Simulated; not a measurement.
# CH3FSi2: results and run times by method

CH3FSi2 has 7 atoms, and is taken here as neutral and with spin multiplicity 1. A run at the CCSD(T)/def2-TZVPP level (188 basis functions) needed 26 s, on 2 threads of an Intel Xeon Platinum 8488C (Sapphire Rapids). Every run below took under a minute.

Neighbour distances include: Si–Si 2.19 Å, Si–F 1.60 Å, Si–C 1.73 to 1.82 Å, Si–H 1.48 to 1.49 Å. Single points, run with an electronic-structure code. Settings: def2-TZVPP (188 functions). Each run used 2 threads of an Intel Xeon Platinum 8488C (Sapphire Rapids).
- PBE-D4: 1.6 s; energy −718.35575 hartree
- r²SCAN-D4: 2.6 s; energy −718.67886 hartree
- B3LYP-D4: 1.9 s; energy −718.84263 hartree
- PBE0-D4: 2.1 s; energy −718.40994 hartree, HOMO–LUMO gap 5.69 eV
- ωB97M-V: 4.7 s; energy −718.70906 hartree
- CCSD(T) (12 frozen orbitals): 26 s; energy −717.66194 hartree, correlation energy −0.69741 hartree

With matching settings and hardware, r²SCAN-D4 took about 1.6 times as long as PBE-D4, ωB97M-V about 2.9 times and CCSD(T) about 16 times.

The CCSD(T) run was launched with `dft run in.yaml --threads 2 --pin off --events-out ev --progress --plain --max-ram 4352MiB`.

Times are wall-clock times, each measured once on a shared host, where other jobs can slow it. The times of the program are those of a development build of December 2026. Unless noted, its times include a search for a lower state from other starts. Results belong to these settings; their convergence is not shown here.
